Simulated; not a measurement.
# C2H6F2Si at 2 levels of theory: results, times and hardware

C2H6F2Si (SMILES F[SiH2]F.[CH]C) has 11 atoms, and is taken here as neutral and with spin multiplicity 1. A run at the r²SCAN-D4/def2-SVP level (104 basis functions) needed 3.3 s, on 1 thread of an Arm Neoverse V1.

Neighbour distances: Si–F 1.59 to 1.60 Å, C–C 1.45 Å, Si–H 1.44 Å, C–H 1.09 to 1.10 Å. No bond of normal length joins C2H4 and SiH2F2, which come within 2.55 Å. Single points, run with an electronic-structure code. Each one ran with 1 thread of an Arm Neoverse V1.

| Method | Basis | Energy (hartree) | Wall time | Notes |
| --- | --- | --- | --- | --- |
| r²SCAN-D4 | def2-SVP (104 functions) | −568.47392 | 3.3 s | no search from other starts |
| HF | STO-3G (35 functions) | −559.83102 | 0.81 s |  |

No cost ratio is given, since the runs differ in settings.

The r²SCAN-D4/def2-SVP run was launched with `dft run input.yaml --threads 1 --pin off --max-ram 2610MiB --events-out events.jsonl --progress --plain --runs-dir runs`.

Times are wall-clock times, each measured once on a host shared with other jobs, which makes it rough. The times of the program are those of a development build of December 2026. Unless noted, its times include a search for a lower state from other starts. Results belong to these settings; their convergence is not shown here.
